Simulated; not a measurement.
# How long does PBE0 take for Be10O10?

Be10O10 has 20 atoms, and is taken here as neutral and with spin multiplicity 3, which need not be its ground state. A run at the PBE0-D4/def2-SVP level (230 basis functions) took 71 s, on 4 threads of an Arm Neoverse V1. Every run below took under five minutes.

Neighbour distances: Be–O 1.57 to 1.68 Å, Be–Be 2.07 to 2.10 Å. Single points, computed with an electronic-structure code. Settings: def2-SVP (230 functions); unrestricted; no search from other starts. Each one ran with 4 threads of an Arm Neoverse V1.

| Method | Energy (hartree) | Wall time | Notes |
| --- | --- | --- | --- |
| PBE-D4 | −899.13831 | 58 s | started from an earlier run |
| PBE0-D4 | −899.13110 | 71 s |  |

No cost ratio is given, since the runs differ in settings.

The PBE0-D4 run was launched with `dft run in.yaml --threads 4 --pin off --events-out ev --progress --plain --max-ram 6963MiB`.

Times are wall-clock times, each measured once on a host shared with other jobs, which makes it rough. The times of the program are those of a development build of December 2026. Results belong to these settings; their convergence is not shown here.
